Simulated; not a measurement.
The cost of calculations on SnH5SeF

SnH5SeF has 8 atoms, and is taken here as neutral and with spin multiplicity 1. A run at the CCSD(T)/def2-TZVPP level (199 basis functions) finished in 2.2 min, on 4 threads of an Arm Neoverse V1. Every run below took under five minutes.

Neighbour distances: Sn–Se 2.96 Å, Sn–F 2.15 Å, Sn–H 1.70 to 1.71 Å, Se–H 1.47 to 1.72 Å. The geometry comes from a search for a transition state. Single points, computed with an electronic-structure code. Settings: core potential. Each run used 4 threads of an Arm Neoverse V1.

Method     Basis                       Energy (hartree)  Correlation energy (hartree)  HOMO–LUMO gap (eV)  Wall time  Notes
LDA        def2-TZVPP (199 functions)  −2714.29214       –                             –                   1.1 s
PBE-D4     def2-TZVPP (199 functions)  −2718.26563       –                             –                   1.8 s
B97M-V     def2-TZVPP (199 functions)  −2718.25410       –                             –                   7.5 s
r²SCAN-D4  def2-TZVPP (199 functions)  −2718.75463       –                             –                   3.9 s
B3LYP-D4   def2-TZVPP (199 functions)  −2718.84901       –                             –                   2.6 s
PBE0-D4    def2-TZVPP (199 functions)  −2718.34994       –                             5.55                2.6 s
ωB97M-V    def2-TZVPP (199 functions)  −2718.49384       –                             –                   8.0 s
PBE-QIDH   def2-TZVPP (199 functions)  −2717.81850       –                             –                   5.5 s      14 frozen orbitals
MP2        def2-QZVPP (378 functions)  −2717.04531       −1.44908                      –                   17 s       14 frozen orbitals
RPA@PBE    def2-TZVPP (199 functions)  −2716.85606       −1.37796                      –                   4.6 s      14 frozen orbitals
CCSD(T)    def2-TZVPP (199 functions)  −2716.49190       −0.95046                      –                   2.2 min    14 frozen orbitals

On like hardware and at like settings, PBE-QIDH/def2-TZVPP took about 3.1 times as long as PBE-D4/def2-TZVPP, RPA@PBE/def2-TZVPP about 2.6 times and CCSD(T)/def2-TZVPP about 74 times. No ratio to PBE-D4/def2-TZVPP is drawn for MP2/def2-QZVPP, since the runs differ in settings.

The CCSD(T)/def2-TZVPP run was launched with:
    dft run in.yaml --threads 4 --pin off --events-out ev --progress --plain --max-ram 9574MiB

Times are wall-clock times, each measured once on a shared host, where other jobs can slow it. The program was a development build of December 2026, and later builds may differ in speed. Unless noted, its times include a search for a lower state from other starts. Results belong to these settings; their convergence is not shown here.
